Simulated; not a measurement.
# Ti5Ge3 at 2 levels of theory: results, times and hardware

The system is a crystal of composition Ti5Ge3. A run at the r²SCAN level (16 atoms, 8×8×8 k mesh) finished in 1.9 min, on 1 thread of an Intel Xeon 6975P-C (Granite Rapids).

Cell: 16 atoms, space group I4/mcm, edges of 7.552 Å, angles of 96.5°, 96.5° and 140.7°, 16.06 Å³ per atom. Single points with forces and stress, run with an electronic-structure code. Settings: an 8×8×8 k mesh; no spin polarisation. Hardware for each run: 1 thread of an Intel Xeon 6975P-C (Granite Rapids).

| Method | Basis | Gap (eV) | Pressure (GPa) | Largest force (eV/Å) | Wall time | Notes |
| --- | --- | --- | --- | --- | --- | --- |
| PBE | PAW, 420 eV | none | 0.0 | 0.002 | 3.8 min | also bands on a path, DOS, populations and fields on a grid |
| r²SCAN | PAW, 500 eV | none | −1.9 | 0.052 | 1.9 min |  |

No cost ratio is given, since the runs differ in settings.

The r²SCAN run was launched with `dft run input.yaml --threads 1 --pin off --max-ram 2560MiB --backend cpu --events-out ev --progress --plain --runs-dir out`.

Each time is the wall time of a single run on a host shared with other jobs, which makes it rough. The program was a development build of December 2026, and later builds may differ in speed. Results belong to these settings; their convergence is not shown here.
